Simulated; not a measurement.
# What HF and r²SCAN cost for CH8AlNO3

CH8AlNO3 (SMILES OC[NH2+][AlH-]([OH])[OH]) has 14 atoms, and is taken here as neutral and with spin multiplicity 1. A run at the r²SCAN-D4/def2-SVP level (128 basis functions) finished in 2.8 s, on 2 threads of an Arm Neoverse V1.

Neighbour distances include: Al–O 1.66 Å, Al–N 2.10 Å, C–O 1.40 Å, C–N 1.45 Å. Single points, computed with an electronic-structure code. Each run used 2 threads of an Arm Neoverse V1.
- r²SCAN-D4 (def2-SVP, 128 functions; no search from other starts): 2.8 s; energy −565.37183 hartree, HOMO–LUMO gap 6.55 eV
- HF (STO-3G, 42 functions): 0.22 s; energy −556.35172 hartree

No cost ratio is given, since the runs differ in settings.

The r²SCAN-D4/def2-SVP run was launched with `dft run input.yaml --threads 2 --pin off --max-ram 6090MiB --events-out events.jsonl --progress --plain --runs-dir runs`.

Each time is the wall time of a single run on a host shared with other jobs, which makes it rough. The program was a development build of December 2026, and later builds may differ in speed. Unless noted, its times include a search for a lower state from other starts. The results hold for the settings shown, and need not be converged.
